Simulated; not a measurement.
# ZrSi4H12O4: results and run times by method

ZrSi4H12O4 has 21 atoms, and is taken here with a charge of +1 and with spin multiplicity 2. A run at the PBE0-D4/def2-TZVP level (384 basis functions) took 93 s, on 4 threads of an Arm Neoverse V2.

Neighbour distances: Zr–O 1.94 Å, Si–O 1.66 Å, Si–H 1.49 Å. Single points, computed with an electronic-structure code. Settings: unrestricted; no search from other starts. Each one ran with 4 threads of an Arm Neoverse V2.

| Method | Basis | Energy (hartree) | Wall time | Notes |
| --- | --- | --- | --- | --- |
| PBE-D4 | def2-TZVP (384 functions) | −1512.48602 | 51 s | core potential; started from an earlier run |
| B97M-V | STO-3G (95 functions) | −4953.20342 | 27 s | also forces |
| PBE0-D4 | def2-TZVP (384 functions) | −1512.54863 | 93 s | core potential |

No ratio to PBE-D4/def2-TZVP is drawn for B97M-V/STO-3G or PBE0-D4/def2-TZVP, since the runs differ in settings.

The PBE0-D4/def2-TZVP run was launched with `dft run in.yaml --threads 4 --pin off --events-out ev --progress --plain --max-ram 6963MiB`.

Each time is the wall time of a single run on a host shared with other jobs, which makes it rough. The times of the program are those of a development build of December 2026. Results belong to these settings; their convergence is not shown here.
